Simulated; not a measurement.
# CH3FNO: results and run times by method

CH3FNO (SMILES NC=O.[F-]) has 7 atoms, and is taken here with a charge of −1 and with spin multiplicity 1. A run at the CCSD(T)/def2-TZVPPD level (205 basis functions) needed 56 s, on 4 threads of an Arm Neoverse V1.

Neighbour distances: C–O 1.24 Å, C–N 1.32 Å, N–H 1.01 to 1.26 Å, C–H 1.11 Å. No bond of normal length joins F and CH3NO, which come within 1.15 Å. Single points, computed with an electronic-structure code. Settings: def2-TZVPPD (205 functions). Hardware for each run: 4 threads of an Arm Neoverse V1.
- PBE-D4: 1.1 s; energy −269.65386 hartree
- r²SCAN-D4: 2.2 s; energy −269.79780 hartree
- B3LYP-D4: 1.6 s; energy −269.94233 hartree
- PBE0-D4: 1.4 s; energy −269.64438 hartree, HOMO–LUMO gap 6.59 eV
- ωB97M-V: 4.2 s; energy −269.84237 hartree
- CCSD(T) (4 frozen orbitals): 56 s; energy −269.46246 hartree, correlation energy −0.94332 hartree

On like hardware and at like settings, r²SCAN-D4 took about 2.1 times as long as PBE-D4, ωB97M-V about 4.0 times and CCSD(T) about 53 times.

The CCSD(T) run was launched with `dft run in.yaml --threads 4 --pin off --events-out ev --progress --plain --max-ram 9574MiB`.

Each time is the wall time of a single run on a host shared with other jobs, which makes it rough. The times of the program are those of a development build of December 2026. Unless noted, its times include a search for a lower state from other starts. The results hold for the settings shown, and need not be converged.
